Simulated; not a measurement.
# C2Ge: results and run times by method

C2Ge has 3 atoms, and is taken here with a charge of +1 and with spin multiplicity 2. A run at the CCSDT(Q)/cc-pVDZ level (55 basis functions) took 48 s, on 1 thread of an Arm Neoverse V1. Every run below took under a minute.

Neighbour distances: Ge–C 1.89 Å, C–C 1.23 Å. Single points, computed with an electronic-structure code.

| Method | Basis | Energy (hartree) | Correlation energy (hartree) | Wall time | Hardware | Notes |
| --- | --- | --- | --- | --- | --- | --- |
| PBE | cc-pVDZ (55 functions) | −2152.27681 | – | 3.1 s | 1 thread, Arm Neoverse V1 | unrestricted |
| r²SCAN | cc-pVDZ (55 functions) | −2152.62346 | – | 4.2 s | 1 thread, Arm Neoverse V1 | unrestricted |
| HF | cc-pVDZ (55 functions) | −2150.64173 | – | 3.8 s | 1 thread, Arm Neoverse V1 | unrestricted |
| B3LYP | cc-pVDZ (55 functions) | −2152.73049 | – | 2.4 s | 1 thread, Arm Neoverse V1 | unrestricted |
| PBE0 | cc-pVDZ (55 functions) | −2152.32334 | – | 2.6 s | 1 thread, Arm Neoverse V1 | unrestricted |
| ωB97M-V | cc-pVDZ (55 functions) | −2152.54703 | – | 12 s | 1 thread, Arm Neoverse V1 | unrestricted |
| B2PLYP | cc-pVDZ (55 functions) | −2152.19631 | – | 6.0 s | 1 thread, Arm Neoverse V1 | 16 frozen orbitals; unrestricted |
| RPA@PBE | cc-pVDZ (55 functions) | −2151.04521 | −0.46125 | 4.8 s | 1 thread, Arm Neoverse V1 | 16 frozen orbitals; unrestricted |
| MRCISD+Q(9,9) | cc-pVDZ (55 functions) | −2150.93558 | – | 24 s | 1 thread, Arm Neoverse V1 | frozen core; restricted open-shell |
| CCSD | cc-pVDZ (55 functions) | −2150.93467 | −0.29294 | 21 s | 1 thread, Arm Neoverse V1 | 11 frozen orbitals; unrestricted |
| CCSD(T) | cc-pVDZ (55 functions) | −2150.93313 | −0.29140 | 18 s | 1 thread, Arm Neoverse V1 | 16 frozen orbitals; unrestricted |
| CCSD(T) | cc-pVTZ (103 functions) | −2151.07631 | −0.36827 | 6.5 s | 1 × NVIDIA H100 + 2 threads, AMD EPYC 7R13 (Zen 3) | 16 frozen orbitals; restricted open-shell; also forces |
| CCSDT(Q) | cc-pVDZ (55 functions) | −2150.93863 | −0.29690 | 48 s | 1 thread, Arm Neoverse V1 | 16 frozen orbitals; unrestricted |

No ratio to PBE/cc-pVDZ is drawn for the higher levels, because of different hardware or settings or searches for a lower state. ⟨S²⟩ of the unrestricted determinant reaches 1.35, against 0.75 for a pure spin state. CCSDT(Q)/cc-pVDZ lies 5.50 millihartree below CCSD(T)/cc-pVDZ. The T1 diagnostic reaches 0.083, so coupled cluster is less dependable here than usual.

Another geometry was used too. Neighbour distances: Ge–C 1.86 Å, C–C 1.23 Å. Single points, computed with an electronic-structure code. Settings: def2-TZVP (110 functions); unrestricted; no search from other starts; started from an earlier run. Hardware for each run: 4 threads of an AMD EPYC 9R45 (Zen 5).

| Method | Energy (hartree) | Correlation energy (hartree) | Wall time | Notes |
| --- | --- | --- | --- | --- |
| PBE-D4 | −2152.33089 | – | 0.40 s |  |
| MP2 | −2151.10277 | −0.40817 | 0.40 s | 11 frozen orbitals |

No cost ratio is given, because of a start from an earlier run. ⟨S²⟩ of the unrestricted determinant reaches 1.37, against 0.75 for a pure spin state.

The CCSDT(Q)/cc-pVDZ run was launched with `dft run in.yaml --threads 1 --pin off --events-out ev --progress --plain --max-ram 2393MiB`.

Each time is the wall time of a single run on a shared host, where other jobs can slow it. Other jobs may have used the GPU too. The times of the program are those of a development build of December 2026. Unless noted, its times include a search for a lower state from other starts. The results hold for the settings shown, and need not be converged.
